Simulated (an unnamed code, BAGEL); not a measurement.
# What r²SCAN and B3LYP cost for C4H6

C4H6 (SMILES C=C[C]C) has 10 atoms, and is taken here as neutral and with spin multiplicity 1. A run at the B3LYP/def2-SVP level (86 basis functions) needed 59 s in BAGEL, on 1 thread of an Intel Xeon at 2.5 GHz (Skylake/Cascade Lake). Every run below took under a minute.

Neighbour distances: C–C 1.35 to 1.45 Å, C–H 1.07 to 1.10 Å. Single points, computed with BAGEL 1.2.2. Settings: def2-SVP (86 functions); density fitting with qzvpp-jkfit. Each one ran with 1 thread of an Intel Xeon at 2.5 GHz (Skylake/Cascade Lake).

| Method | Energy (hartree) | HOMO–LUMO gap (eV) | Dipole (D) | Wall time |
| --- | --- | --- | --- | --- |
| HF | −154.67710 | 8.60 | 1.95 | 5.7 s |
| B3LYP | −155.74170 | 0.87 | 1.74 | 59 s |
| PBE0 | −155.53834 | 1.23 | 1.78 | 46 s |

No ratio to HF is drawn for B3LYP or PBE0, because of possibly different loads on the hosts. A busy host probably lengthened the runs of HF, B3LYP and PBE0.

Neighbour distances at the start: C–C 1.18 to 1.52 Å, C–H 1.06 to 1.16 Å. Geometry optimisation, computed with the unnamed code. Settings: def2-SVP (86 functions); unrestricted. r²SCAN-D4 took 50 s on 2 threads of an Arm Neoverse V1. Result: energy −155.75855 hartree.

The B3LYP run was launched with `BAGEL_NUM_THREADS=1 BAGEL dft.json > dft.out`.

Times are wall-clock times, each measured once on a shared host, where other jobs can slow it. The unnamed code was a development build of December 2026, and later builds may differ in speed. Unless noted, its times include a search for a lower state from other starts. Results belong to these settings; their convergence is not shown here.
